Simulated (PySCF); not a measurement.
# How long does PBE0 take for C6H8B2?

C6H8B2 (SMILES C=CB1C=CBC=C1) has 16 atoms, and is taken here as neutral and with spin multiplicity 1. An NMR calculation at the PBE0/pcSseg-1 level (176 basis functions) finished in 40 s in PySCF, on 1 thread of an Arm Neoverse N1. Every run below took under a minute.

Neighbour distances: C–C 1.35 Å, B–C 1.55 to 1.57 Å, C–H 1.10 Å, B–H 1.21 Å. NMR calculations, run with PySCF 2.14.0 (with in-house routines). Settings: pcSseg-1 (176 functions); density fitting. Each run used 1 thread of an Arm Neoverse N1.

| Method | Mean C shielding (ppm) | Mean H shielding (ppm) | HOMO–LUMO gap (eV) | Wall time | Notes |
| --- | --- | --- | --- | --- | --- |
| PBE0 | 21.9 | 23.87 | 4.16 | 40 s | continuum solvent, dichloromethane |
| mPW1PW91 | 22.3 | 24.11 | 4.14 | 37 s |  |

No ratio is drawn from the two times, since the runs differ in settings.

Times are wall-clock times, each measured once on a shared host, where other jobs can slow it. Results belong to these settings; their convergence is not shown here.
